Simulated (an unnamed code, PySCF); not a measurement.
# C4H5N3O: results and run times by method

C4H5N3O (SMILES Cn1ncc(C=O)n1) has 13 atoms, and is taken here as neutral and with spin multiplicity 1. An NMR calculation at the PBE0/pcSseg-1 level (161 basis functions) finished in PySCF, on 1 thread of an Arm Neoverse V1.

Neighbour distances include: C–O 1.20 Å, N–N 1.30 to 1.32 Å, C–N 1.32 to 1.43 Å, C–C 1.41 to 1.45 Å. Single points, run with the unnamed code. Each one ran with 4 threads of an Arm Neoverse V1.

| Method | Basis | Energy (hartree) | Wall time | Notes |
| --- | --- | --- | --- | --- |
| r²SCAN-D4 | def2-SVP (137 functions) | −394.36667 | 1.9 s | no search from other starts |
| HF | STO-3G (45 functions) | −387.52531 | 0.18 s |  |

No cost ratio is given, since the runs differ in settings.

Another geometry was used too. Neighbour distances include: N–N 1.30 to 1.32 Å, C–O 1.20 Å, C–N 1.32 to 1.43 Å, C–C 1.41 to 1.45 Å. NMR calculation with field gradients, computed with PySCF 2.14.0 (with in-house routines). Settings: pcSseg-1 (161 functions); density fitting; PBE0. Result: mean C shielding 55.7 ppm, mean H shielding 25.39 ppm, HOMO–LUMO gap 6.01 eV.

The r²SCAN-D4/def2-SVP run was launched with `dft run input.yaml --threads 4 --pin off --max-ram 7830MiB --events-out events.jsonl --progress --plain --runs-dir runs`.

Each time is the wall time of a single run on a shared host, where other jobs can slow it. The times of the unnamed code are those of a development build of December 2026. Unless noted, its times include a search for a lower state from other starts. Results belong to these settings; their convergence is not shown here.
